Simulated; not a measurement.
# Timings for BH3O2BrF: PBE, CCSD(T) and more

BH3O2BrF has 8 atoms, and is taken here as neutral and with spin multiplicity 1. A run at the CCSD(T)/def2-TZVPP level (214 basis functions) took 60 s, on 8 threads of an Intel Xeon Platinum 8375C (Ice Lake). Every run below took under five minutes.

Neighbour distances: B–F 1.35 Å, B–O 1.35 Å, Br–H 1.42 Å, O–H 0.96 Å. No bond of normal length joins BH2O2F and HBr, which come within 2.29 Å. The geometry need not be a minimum. Single points, computed with an electronic-structure code. Hardware for each run: 8 threads of an Intel Xeon Platinum 8375C (Ice Lake).

| Method | Basis | Energy (hartree) | Correlation energy (hartree) | HOMO–LUMO gap (eV) | Wall time | Notes |
| --- | --- | --- | --- | --- | --- | --- |
| LDA | def2-TZVPP (214 functions) | −2845.85092 | – | – | 0.75 s |  |
| PBE-D4 | def2-TZVPP (214 functions) | −2850.72656 | – | – | 0.95 s |  |
| B97M-V | def2-TZVPP (214 functions) | −2850.87287 | – | – | 3.1 s |  |
| r²SCAN-D4 | def2-TZVPP (214 functions) | −2851.26252 | – | – | 1.6 s |  |
| HF | STO-3G (41 functions) | −2816.64016 | – | – | 0.15 s |  |
| B3LYP-D4 | def2-TZVPP (214 functions) | −2851.45055 | – | – | 1.4 s |  |
| PBE0-D4 | def2-TZVPP (214 functions) | −2850.82100 | – | 8.89 | 1.6 s |  |
| ωB97M-V | def2-TZVPP (214 functions) | −2851.18409 | – | – | 3.4 s |  |
| PBE-QIDH | def2-TZVPP (214 functions) | −2850.47742 | – | – | 2.4 s | 13 frozen orbitals |
| MP2 | def2-QZVPP (407 functions) | −2849.89039 | −1.50205 | – | 11 s | 13 frozen orbitals |
| RPA@PBE | def2-TZVPP (214 functions) | −2849.94875 | −1.68256 | – | 2.4 s | 13 frozen orbitals |
| CCSD(T) | def2-TZVPP (214 functions) | −2849.49141 | −1.16547 | – | 60 s | 13 frozen orbitals |

On like hardware and at like settings, PBE-QIDH/def2-TZVPP took about 0.76 times as long as B97M-V/def2-TZVPP, RPA@PBE/def2-TZVPP about 0.77 times and CCSD(T)/def2-TZVPP about 19 times. A ratio under one can come from fewer iterations or a quieter host. No ratio to B97M-V/def2-TZVPP is drawn for MP2/def2-QZVPP, since the runs differ in settings.

The CCSD(T)/def2-TZVPP run was launched with `dft run in.yaml --threads 8 --pin off --events-out ev --progress --plain --max-ram 19148MiB`.

Each time is the wall time of a single run on a shared host, where other jobs can slow it. The times of the program are those of a development build of December 2026. Unless noted, its times include a search for a lower state from other starts. Results belong to these settings; their convergence is not shown here.
